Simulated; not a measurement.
Timings for HoSe: PBE and r²SCAN

The system is a crystal of composition HoSe. A run at the r²SCAN+U level (2 atoms, 7×7×7 k mesh) took 43 s, on 2 threads of an Arm Neoverse N1.

Cell: 2 atoms, space group R-3m, edges of 4.997 Å, angles of 34.3°, 17.65 Å³ per atom. Single points with forces and stress, computed with an electronic-structure code. Settings: spin-polarised.

Method    Basis        k mesh    Gap (eV)  Pressure (GPa)  Net moment (μB)  Wall time  Hardware                    Notes
PBE       PAW, 420 eV  11×11×11  none      28.9            3.54             11 min     2 threads, Arm Neoverse V1
r²SCAN+U  PAW, 500 eV  7×7×7     none      31.0            3.92             43 s       2 threads, Arm Neoverse N1  U = 1 eV on Ho; also populations

No ratio is drawn from the two times, since the runs differ in hardware and settings.

The r²SCAN+U run was launched with:
    dft run input.yaml --threads 2 --pin off --max-ram 3072MiB --backend cpu --events-out ev --progress --plain --runs-dir out

Times are wall-clock times, each measured once on a shared host, where other jobs can slow it. The times of the program are those of a development build of December 2026. With spin, its times can include a search for a lower state. Some runs may not have reached the lowest state. Results belong to these settings; their convergence is not shown here.
